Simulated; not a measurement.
# What PBE and PBE0 cost for TiB6

TiB6 has 7 atoms, and is taken here with a charge of −1 and with spin multiplicity 2. A run at the PBE0-D4/def2-TZVPD level (270 basis functions) took 36 s, on 4 threads of an Arm Neoverse V2. Every run below took under a minute.

Neighbour distances: Ti–B 2.03 to 2.55 Å, B–B 1.58 to 1.79 Å. Single points, run with an electronic-structure code. Settings: def2-TZVPD (270 functions); unrestricted; no search from other starts. Each run used 4 threads of an Arm Neoverse V2.
- PBE-D4 (started from an earlier run): 12 s; energy −998.01018 hartree
- r²SCAN-D4 (started from an earlier run): 57 s; energy −998.31860 hartree
- PBE0-D4: 36 s; energy −998.02459 hartree

No ratio to PBE-D4 is drawn for r²SCAN-D4 or PBE0-D4, because of different settings or a start from an earlier run. The highest filled level lies above zero in at least one run, where the extra charge is then held only by the finite basis.

The PBE0-D4 run was launched with `dft run in.yaml --threads 4 --pin off --events-out ev --progress --plain --max-ram 4787MiB`.

Each time is the wall time of a single run on a host shared with other jobs, which makes it rough. The times of the program are those of a development build of December 2026. Results belong to these settings; their convergence is not shown here.
